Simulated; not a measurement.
# C127O: results and run times by method

The system is a supercell of composition C127O with a charge of +1 per cell. A run at the HSE06 level (128 atoms, 1×1×1 shifted k mesh) needed 44 s, on one NVIDIA GB300 GPU and 8 threads of an Arm Neoverse V2.

Cell: 128 atoms, edges of 10.052 Å, angles of 60°, 5.61 Å³ per atom. Single point with forces, populations and analysis of states, run with an electronic-structure code. Settings: plane waves to 420 eV with PAW; a 1×1×1 shifted k mesh; spin-polarised; symmetry off. HSE06 took 44 s on one NVIDIA GB300 GPU and 8 threads of an Arm Neoverse V2. Result: gap 2.43 eV, largest force 0.957 eV/Å, net moment 1.00 μB.

The forces show that the atoms are well away from equilibrium.

Starting cell: 128 atoms, edges of 10.052 Å, angles of 60°, 5.61 Å³ per atom. Its atoms' positions may differ from those above. Relaxation of the atoms, computed with an electronic-structure code. Further output: populations. Settings: plane waves to 420 eV with PAW; a 1×1×1 shifted k mesh; spin-polarised; symmetry off. PBEsol took 30 s on one NVIDIA GB300 GPU and 8 threads of an Arm Neoverse V2. Result: gap 0.86 eV, net moment 1.00 μB.

The HSE06 run was launched with `dft run in.yaml --threads 8 --pin off --max-ram 118750MiB --runs-dir r --events-out ev --progress --plain --backend cuda --devices 0,`.

Times are wall-clock times, each measured once on a host shared with other jobs, which makes it rough. Other jobs may have used the GPU too. The times of the program are those of a development build of December 2026. With spin, its times can include a search for a lower state. Gaps lie between the cell's highest filled and lowest empty level on the k mesh. The 1×1×1 mesh is coarse, and a denser one would cost more. The results hold for the settings shown, and need not be converged.
